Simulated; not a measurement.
# What PBE and PBE0 cost for NiP2HF7

NiP2HF7 has 11 atoms, and is taken here as neutral and with spin multiplicity 3, which need not be its ground state. A run at the PBE0-D4/def2-TZVP level (342 basis functions) needed 72 s, on 4 threads of an Intel Xeon Platinum 8175M (Skylake), building on an earlier run. Every run below took under five minutes.

Neighbour distances: Ni–P 2.17 to 2.22 Å, Ni–F 1.85 Å, P–F 1.59 to 1.61 Å, Ni–H 1.54 Å. Single points, computed with an electronic-structure code. Settings: def2-TZVP (342 functions); unrestricted; no search from other starts; started from an earlier run. Each one ran with 4 threads of an Intel Xeon Platinum 8175M (Skylake).
- LDA: 7.0 s; energy −2881.58437 hartree
- PBE-D4: 12 s; energy −2889.95202 hartree
- r²SCAN-D4: 25 s; energy −2890.80016 hartree
- PBE0-D4: 72 s; energy −2889.95993 hartree
- ωB97X-V: 3.1 min; energy −2890.60851 hartree

No ratio to PBE-D4 is drawn for r²SCAN-D4, PBE0-D4 or ωB97X-V, because of a start from an earlier run.

The PBE0-D4 run was launched with `dft run in.yaml --threads 4 --pin off --events-out ev --progress --plain --max-ram 8704MiB`.

Times are wall-clock times, each measured once on a shared host, where other jobs can slow it. The program was a development build of December 2026, and later builds may differ in speed. The results hold for the settings shown, and need not be converged.
